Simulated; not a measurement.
C2H5KSi at 3 levels of theory: results, times and hardware

C2H5KSi (SMILES [K][SiH]1CC1) has 9 atoms, and is taken here as neutral and with spin multiplicity 1. A run at the CCSD(T)/def2-TZVP level (162 basis functions) needed 35 s, on 2 threads of an Arm Neoverse V1. Every run below took under a minute.

Neighbour distances include: K–Si 3.03 Å, Si–C 1.90 Å, C–C 1.52 Å, Si–H 1.48 Å. Single points, run with an electronic-structure code. Hardware for each run: 2 threads of an Arm Neoverse V1.

Method     Basis                    Energy (hartree)  Wall time  Notes
r²SCAN-D4  def2-SVP (95 functions)  −968.25367        2.3 s      no search from other starts
HF         STO-3G (37 functions)    −956.35592        0.16 s

No ratio is drawn from the two times, since the runs differ in settings.

Another geometry was used too. Neighbour distances include: K–Si 3.14 Å, Si–C 1.94 Å, C–C 1.51 Å, Si–H 1.52 Å. Single point, run with an electronic-structure code. Settings: def2-TZVP (162 functions). CCSD(T) (12 frozen orbitals) took 35 s on 2 threads of an Arm Neoverse V1. Result: energy −967.40827 hartree, correlation energy −0.69663 hartree.

The CCSD(T)/def2-TZVP run was launched with:
    dft run input.yaml --threads 2 --pin off --max-ram 4350MiB --events-out events.jsonl --progress --plain --runs-dir runs

Times are wall-clock times, each measured once on a shared host, where other jobs can slow it. The times of the program are those of a development build of December 2026. Unless noted, its times include a search for a lower state from other starts. The results hold for the settings shown, and need not be converged.
